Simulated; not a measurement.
# CH3BrGeZn at 2 levels of theory: results, times and hardware

CH3BrGeZn has 7 atoms, and is taken here as neutral and with spin multiplicity 1. A run at the r²SCAN-D4/def2-SVP level (124 basis functions) took 3.0 s, on 2 threads of an Intel Xeon at 2.7 GHz.

Neighbour distances include: Ge–Br 2.45 Å, Zn–Br 2.86 Å, Ge–C 1.96 Å, Zn–C 2.05 Å. Single points, computed with an electronic-structure code. Each run used 2 threads of an Intel Xeon at 2.7 GHz.

| Method | Basis | Energy (hartree) | Wall time | Notes |
| --- | --- | --- | --- | --- |
| r²SCAN-D4 | def2-SVP (124 functions) | −6469.57743 | 3.0 s | no search from other starts |
| HF | STO-3G (62 functions) | −6392.75503 | 16 s |  |

No cost ratio is given, since the runs differ in settings.

The r²SCAN-D4/def2-SVP run was launched with `dft run input.yaml --threads 2 --pin off --max-ram 4350MiB --events-out events.jsonl --progress --plain --runs-dir runs`.

Times are wall-clock times, each measured once on a host shared with other jobs, which makes it rough. The program was a development build of December 2026, and later builds may differ in speed. Unless noted, its times include a search for a lower state from other starts. Results belong to these settings; their convergence is not shown here.
